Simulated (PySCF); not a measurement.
# NpNO at 4 levels of theory: results, times and hardware

NpNO has 3 atoms, and is taken here with a charge of +2 and with spin multiplicity 1. A run at the CAM-B3LYP level (115 basis functions) needed 9.1 s in PySCF, on 2 threads of an Intel Xeon Platinum 8488C (Sapphire Rapids), building on an earlier run.

Neighbour distances: Np–O 1.69 Å, Np–N 1.66 Å. Single points with forces, computed with PySCF 2.14.0. Settings: Np Stuttgart RSC 1997 with ECP60, O def2-SVP, N def2-SVP (115 functions); density fitting; started from an earlier run. Hardware for each run: 2 threads of an Intel Xeon Platinum 8488C (Sapphire Rapids).
- BP86: 90 s; energy −643.69268 hartree
- revPBE: 81 s; energy −643.52631 hartree
- CAM-B3LYP: 9.1 s; energy −643.32218 hartree, HOMO–LUMO gap 6.29 eV
- TPSSh: 8.8 s; energy −643.27534 hartree, HOMO–LUMO gap 1.27 eV

No ratio to BP86 is drawn for CAM-B3LYP or TPSSh, because of a start from an earlier run.

The CAM-B3LYP run was launched with `OMP_NUM_THREADS=2 python run.py`.

Each time is the wall time of a single run on a host shared with other jobs, which makes it rough. Results belong to these settings; their convergence is not shown here.
